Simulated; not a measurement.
# What PBE and B2PLYP cost for IrN

IrN (SMILES [N]#[Ir]) has 2 atoms, and is taken here as neutral and with spin multiplicity 1. A geometry optimisation at the B2PLYP/def2-TZVPP level (87 basis functions) took 14 s, on 2 threads of an Arm Neoverse V2. Every run below took under a minute.

Neighbour distances at the start: Ir–N 1.58 Å. Geometry optimisations, computed with an electronic-structure code. Settings: def2-TZVPP (87 functions); core potential. Each run used 2 threads of an Arm Neoverse V2.
- PBE-D4: 3.9 s; energy −159.04626 hartree, dipole 1.21 D
- r²SCAN-D4: 5.5 s; energy −159.05951 hartree, dipole 1.43 D
- B3LYP-D4: 3.6 s; energy −159.07926 hartree, dipole 1.41 D
- B2PLYP (1 frozen orbital): 14 s; energy −158.89256 hartree

No ratio to PBE-D4 is drawn for r²SCAN-D4, B3LYP-D4 or B2PLYP, because of possibly different numbers of steps.

The B2PLYP run was launched with `dft run input.yaml --threads 2 --pin off --max-ram 5120MiB --backend cpu --events-out ev --progress --plain --runs-dir out`.

Each time is the wall time of a single run on a host shared with other jobs, which makes it rough. The program was a development build of December 2026, and later builds may differ in speed. Unless noted, its times include a search for a lower state from other starts. Results belong to these settings; their convergence is not shown here.
